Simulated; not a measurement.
# What PBE and RPA@PBE cost for In9P8

In9P8 has 17 atoms, and is taken here with a charge of +1 and with spin multiplicity 1. A run at the RPA@PBE/def2-SVP level (378 basis functions) needed 11 s, on one NVIDIA H100 GPU and 2 threads of an AMD EPYC 7R13 (Zen 3), building on an earlier run.

Neighbour distances: In–In 3.03 to 3.54 Å, In–P 2.63 to 3.06 Å, P–P 2.17 to 2.28 Å. Single points, run with an electronic-structure code. Settings: no search from other starts; core potential; started from an earlier run. Each one ran with one NVIDIA H100 GPU and 2 threads of an AMD EPYC 7R13 (Zen 3).

| Method | Basis | Energy (hartree) | Correlation energy (hartree) | HOMO–LUMO gap (eV) | Wall time | Notes |
| --- | --- | --- | --- | --- | --- | --- |
| PBE-D4 | def2-SVP (378 functions) | −4440.43624 | – | 1.10 | 7.5 s |  |
| r²SCAN-D4 | def2-TZVP (746 functions) | −4442.96609 | – | 1.20 | 11 s | density fitting |
| PBE0-D4 | def2-SVP (378 functions) | −4440.59001 | – | 2.17 | 9.5 s |  |
| MP2 | def2-SVP (378 functions) | −4429.82307 | −1.72335 | – | 10 s | 76 frozen orbitals |
| RPA@PBE | def2-SVP (378 functions) | −4430.63060 | −2.75718 | – | 11 s | 76 frozen orbitals |

No ratio to PBE-D4/def2-SVP is drawn for the higher levels, because of different settings or a start from an earlier run.

The RPA@PBE/def2-SVP run was launched with `dft run in.yaml --threads 2 --pin off --events-out ev --progress --plain --max-ram 32768MiB --backend cuda --devices 0, --max-vram 18GiB`.

Each time is the wall time of a single run on a shared host, where other jobs can slow it. Other jobs may have used the GPU too. The times of the program are those of a development build of December 2026. The results hold for the settings shown, and need not be converged.
